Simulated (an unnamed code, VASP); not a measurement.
The cost of calculations on P

The system is a crystal of composition P. A run at the HSE06 level (2 atoms, 6×6×6 k mesh) needed 18 s in the unnamed code, on 2 threads of an Intel Xeon Platinum 8259CL (Cascade Lake).

Cell: 2 atoms, space group Imma, edges of 3.556 Å, angles of 123.2°, 90° and 117°, 15.82 Å³ per atom. Single points with forces and stress, computed with the unnamed code. Settings: no spin polarisation.

Method  Basis              k mesh    Gap (eV)  Pressure (GPa)  Largest force (eV/Å)  Wall time  Hardware                                              Notes
LDA     all-electron LAPW  11×11×11  none      −2.1            0.316                 21 s       1 thread, Arm Neoverse V1
RPBE    all-electron LAPW  11×11×11  none      4.4             0.398                 21 s       1 thread, Arm Neoverse V1
r²SCAN  PAW, 600 eV        14×16×15  none      1.6             0.165                 47 s       2 threads, Arm Neoverse V1
HSE06   PAW, 420 eV        6×6×6     none      −0.1            0.022                 18 s       2 threads, Intel Xeon Platinum 8259CL (Cascade Lake)  also DOS
PBE0    PAW, 420 eV        6×6×6     none      −0.3            0.106                 21 s       2 threads, Intel Xeon Platinum 8259CL (Cascade Lake)  also DOS

No ratio to LDA is drawn for r²SCAN, HSE06 or PBE0, since the runs differ in hardware and settings.

The starting cell is the same as above. Relaxations of cell and atoms, run with VASP 6.6.1. Settings: plane waves to 600 eV with PAW (P); an 11×11×11 k mesh; no spin polarisation.

Method   Relaxed volume (Å³/atom)  Gap (eV)
PBE      15.99                     none
revTPSS  15.65                     none

The cell relaxes to 15.65 Å³ per atom with revTPSS, against 15.99 with PBE.

The HSE06 run was launched with:
    dft run input.yaml --threads 2 --pin off --max-ram 5632MiB --backend cpu --events-out ev --progress --plain --runs-dir out

Each time is the wall time of a single run on a host shared with other jobs, which makes it rough. The unnamed code was a development build of December 2026, and later builds may differ in speed. Results belong to these settings; their convergence is not shown here.
